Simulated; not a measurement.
# Mg9Se9: results and run times by method

The system is a slab of composition Mg9Se9. A run at the HSE06 level (18 atoms, 6×4×1 k mesh) took 10 min, on 4 threads of an Intel Xeon 6975P-C (Granite Rapids).

Cell: 18 atoms, edges of 4.198, 5.937 and 30.792 Å, angles of 90°. Single points, computed with an electronic-structure code. Settings: plane waves to 420 eV with PAW (an earlier set); no spin polarisation. Each run used 4 threads of an Intel Xeon 6975P-C (Granite Rapids).

| Method | k mesh | Gap (eV) | Wall time | Notes |
| --- | --- | --- | --- | --- |
| PBEsol | 10×8×1 | 2.63 | 56 s | also forces |
| HSE06 | 6×4×1 | 3.68 | 10 min | also fields on a grid |

No cost ratio is given, since the runs differ in settings.

Another structure of this composition, at the start: 18 atoms, edges of 4.193, 5.929 and 30.771 Å, angles of 90°. Relaxation of the atoms, computed with an electronic-structure code. Further output: fields on a grid. Settings: plane waves to 500 eV with PAW (an earlier set); an 8×6×1 k mesh; no spin polarisation. r²SCAN+rVV10 took 5.5 min on 4 threads of an Intel Xeon 6975P-C (Granite Rapids). Result: gap 3.31 eV.

The HSE06 run was launched with `dft run input.yaml --threads 4 --pin off --max-ram 10240MiB --backend cpu --events-out ev --progress --plain --runs-dir out`.

Times are wall-clock times, each measured once on a shared host, where other jobs can slow it. The times of the program are those of a development build of December 2026. Gaps lie between the cell's highest filled and lowest empty level on the k mesh. Results belong to these settings; their convergence is not shown here.
